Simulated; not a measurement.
# The cost of calculations on C4H12SW

C4H12SW has 18 atoms, and is taken here with a charge of +1 and with spin multiplicity 2. A run at the B3LYP-D4/def2-TZVP level (273 basis functions) took 19 s, on 4 threads of an Intel Xeon Platinum 8581C (Emerald Rapids), building on an earlier run. Every run below took under a minute.

Neighbour distances: W–S 2.13 Å, W–C 2.14 Å, C–H 1.10 Å. Single points, run with an electronic-structure code. Settings: def2-TZVP (273 functions); unrestricted; no search from other starts; core potential. Each run used 4 threads of an Intel Xeon Platinum 8581C (Emerald Rapids).
- PBE-D4 (started from an earlier run): 6.0 s; energy −624.36839 hartree
- B3LYP-D4 (started from an earlier run): 19 s; energy −624.77731 hartree
- PBE0-D4: 24 s; energy −624.35604 hartree

No ratio to PBE-D4 is drawn for B3LYP-D4 or PBE0-D4, because of different settings or a start from an earlier run.

The B3LYP-D4 run was launched with `dft run in.yaml --threads 4 --pin off --events-out ev --progress --plain --max-ram 4787MiB`.

Times are wall-clock times, each measured once on a host shared with other jobs, which makes it rough. The program was a development build of December 2026, and later builds may differ in speed. The results hold for the settings shown, and need not be converged.
